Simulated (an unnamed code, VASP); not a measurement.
# How long does r²SCAN take for HfMoSb4?

The system is a crystal of composition HfMoSb4. A relaxation of cell and atoms at the r²SCAN+rVV10 level (6 atoms, 6×6×6 k mesh) finished in 25 min in VASP, with 1 MPI rank on an Intel Xeon.

Starting cell: 6 atoms, space group F-43m, edges of 5.862 Å, angles of 60°, 23.74 Å³ per atom. Relaxation of cell and atoms, run with VASP 6.6.1. Settings: plane waves to 550 eV with PAW (Hf_pv, Mo_sv, Sb); a 6×6×6 k mesh; no spin polarisation. r²SCAN+rVV10 took 25 min with 1 MPI rank on an Intel Xeon. Result: relaxed volume 24.21 Å³/atom, no gap.

The time of r²SCAN+rVV10 includes a first relaxation with PBE, which took 3.6 min.

Starting cell: 6 atoms, space group P1, edges of 5.923, 5.882 and 5.866 Å, angles of 60.7°, 58.6° and 60.3°, 23.99 Å³ per atom. Relaxation of cell and atoms, run with the unnamed code. Further output: fields on a grid. Settings: plane waves to 420 eV with PAW; a 4×4×4 k mesh; no spin polarisation; PBEsol. Result: relaxed volume 21.74 Å³/atom, no gap.

Each step of the r²SCAN+rVV10 run was launched with `mpirun -np 1 vasp_std > vasp.out`.

Times are wall-clock times, each measured once on a host shared with other jobs, which makes it rough. Results belong to these settings; their convergence is not shown here.
